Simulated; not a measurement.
CdH2SO at 8 levels of theory: results, times and hardware

CdH2SO has 5 atoms, and is taken here with a charge of +1 and with spin multiplicity 2. A run at the CCSD(T)/def2-TZVPP level (157 basis functions) needed 43 s, on 4 threads of an Intel Xeon 6975P-C (Granite Rapids). Every run below took under a minute.

Neighbour distances: Cd–S 2.32 Å, Cd–O 1.97 Å, S–H 1.34 Å, O–H 0.96 Å. Single points, run with an electronic-structure code. Settings: unrestricted; core potential. Each one ran with 4 threads of an Intel Xeon 6975P-C (Granite Rapids).

Method     Basis                       Energy (hartree)  Correlation energy (hartree)  Wall time  Notes
PBE-D4     def2-TZVPP (157 functions)  −641.88366        –                             2.3 s
r²SCAN-D4  def2-TZVPP (157 functions)  −642.11688        –                             4.8 s
B3LYP-D4   def2-TZVPP (157 functions)  −642.19512        –                             3.7 s
PBE0-D4    def2-TZVPP (157 functions)  −641.88999        –                             4.4 s
ωB97M-V    def2-TZVPP (157 functions)  −642.00169        –                             4.4 s
B2PLYP     def2-TZVPP (157 functions)  −641.85866        –                             4.1 s      6 frozen orbitals
MP2        def2-QZVPP (275 functions)  −641.42258        −1.21294                      14 s       6 frozen orbitals
CCSD(T)    def2-TZVPP (157 functions)  −641.31307        −1.12340                      43 s       6 frozen orbitals

No ratio to PBE-D4/def2-TZVPP is drawn for the higher levels, because of different settings or searches for a lower state.

The CCSD(T)/def2-TZVPP run was launched with:
    dft run in.yaml --threads 4 --pin off --events-out ev --progress --plain --max-ram 10444MiB

Times are wall-clock times, each measured once on a shared host, where other jobs can slow it. The times of the program are those of a development build of December 2026. Unless noted, its times include a search for a lower state from other starts. Results belong to these settings; their convergence is not shown here.
